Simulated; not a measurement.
How long does CCSD(T) take for CH8GeSi2?

CH8GeSi2 (SMILES [SiH3][GeH]1[CH2][SiH2]1) has 12 atoms, and is taken here as neutral and with spin multiplicity 1. A run at the CCSD(T)/def2-TZVPP level (275 basis functions) took 2.1 min, on 4 threads of an Intel Xeon Platinum 8488C (Sapphire Rapids).

Neighbour distances include: Ge–Si 2.31 to 2.36 Å, Ge–C 2.02 Å, Si–C 1.87 Å, Ge–H 1.53 Å. Single points, computed with an electronic-structure code. Each one ran with 4 threads of an Intel Xeon Platinum 8488C (Sapphire Rapids).

Method     Basis                       Energy (hartree)  Correlation energy (hartree)  HOMO–LUMO gap (eV)  Dipole (D)  Wall time  Notes
LDA        def2-TZVPP (275 functions)  −2693.00145       –                             4.20                –           1.4 s
BLYP-D4    def2-TZVPP (275 functions)  −2698.93692       –                             4.25                –           1.7 s
B97M-V     def2-TZVPP (275 functions)  −2698.37178       –                             4.67                –           6.5 s
r²SCAN-D4  def2-TZVPP (275 functions)  −2698.81911       –                             4.74                0.41        3.7 s      also forces
BHLYP-D4   def2-TZVPP (275 functions)  −2698.86664       –                             7.75                –           3.6 s
HSE06-D4   def2-TZVPP (275 functions)  −2698.33854       –                             5.29                –           3.8 s
PBE0-D4    def2-TZVPP (275 functions)  −2698.35491       –                             6.04                –           3.0 s
B2PLYP     def2-TZVPP (275 functions)  −2698.24591       –                             –                   –           5.5 s      20 frozen orbitals
MP2        def2-QZVPP (526 functions)  −2696.78954       −0.97805                      –                   –           24 s       20 frozen orbitals
RPA@PBE    def2-TZVPP (275 functions)  −2696.88378       −1.20332                      –                   –           4.0 s      20 frozen orbitals
CCSD(T)    def2-TZVPP (275 functions)  −2696.51878       −0.76838                      –                   –           2.1 min    20 frozen orbitals

At the same numerical settings on the same kind of machine, B2PLYP/def2-TZVPP took about 4.1 times as long as LDA/def2-TZVPP, RPA@PBE/def2-TZVPP about 3.0 times and CCSD(T)/def2-TZVPP about 94 times. No ratio to LDA/def2-TZVPP is drawn for r²SCAN-D4/def2-TZVPP or MP2/def2-QZVPP, since the runs differ in settings.

The CCSD(T)/def2-TZVPP run was launched with:
    dft run in.yaml --threads 4 --pin off --events-out ev --progress --plain --max-ram 10444MiB

Each time is the wall time of a single run on a host shared with other jobs, which makes it rough. The times of the program are those of a development build of December 2026. Unless noted, its times include a search for a lower state from other starts. Results belong to these settings; their convergence is not shown here.
